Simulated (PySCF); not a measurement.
# The cost of calculations on C4H12N2Si2

C4H12N2Si2 (SMILES CN=CC1C[SiH2]N[SiH2]1) has 20 atoms, and is taken here as neutral and with spin multiplicity 1. An NMR calculation at the PBE0/pcSseg-1 level (210 basis functions) took 73 s in PySCF, on 1 thread of an Arm Neoverse N1.

Neighbour distances include: Si–N 1.74 to 1.75 Å, Si–C 1.89 to 1.91 Å, C–N 1.27 to 1.43 Å, C–C 1.49 to 1.54 Å. NMR calculations, run with PySCF 2.14.0 (with in-house routines). Settings: pcSseg-1 (210 functions); density fitting. Each one ran with 1 thread of an Arm Neoverse N1.
- CAM-B3LYP: 96 s; mean C shielding 115.4 ppm, mean H shielding 27.97 ppm, HOMO–LUMO gap 9.70 eV
- PBE0 (continuum solvent, methanol): 73 s; mean C shielding 116.9 ppm, mean H shielding 27.72 ppm, HOMO–LUMO gap 7.17 eV

No ratio is drawn from the two times, since the runs differ in settings.

Each time is the wall time of a single run on a host shared with other jobs, which makes it rough. The results hold for the settings shown, and need not be converged.
